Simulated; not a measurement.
What PBE and PBE0 cost for CrO3F

CrO3F has 5 atoms, and is taken here as neutral and with spin multiplicity 2. A run at the PBE0-D4/def2-TZVPD level (208 basis functions) finished in 13 s, on 4 threads of an Arm Neoverse V2, building on an earlier run.

Neighbour distances: Cr–F 1.79 Å, Cr–O 1.61 Å. Single points, computed with an electronic-structure code. Settings: def2-TZVPD (208 functions); unrestricted; no search from other starts; started from an earlier run. Each one ran with 4 threads of an Arm Neoverse V2.

Method     Energy (hartree)  Wall time
PBE-D4     −1369.67378       3.4 s
r²SCAN-D4  −1370.01117       7.5 s
PBE0-D4    −1369.55519       13 s

No ratio to PBE-D4 is drawn for r²SCAN-D4 or PBE0-D4, because of a start from an earlier run. ⟨S²⟩ of the unrestricted determinant reaches 0.90, against 0.75 for a pure spin state.

The PBE0-D4 run was launched with:
    dft run in.yaml --threads 4 --pin off --events-out ev --progress --plain --max-ram 3916MiB

Each time is the wall time of a single run on a host shared with other jobs, which makes it rough. The times of the program are those of a development build of December 2026. The results hold for the settings shown, and need not be converged.
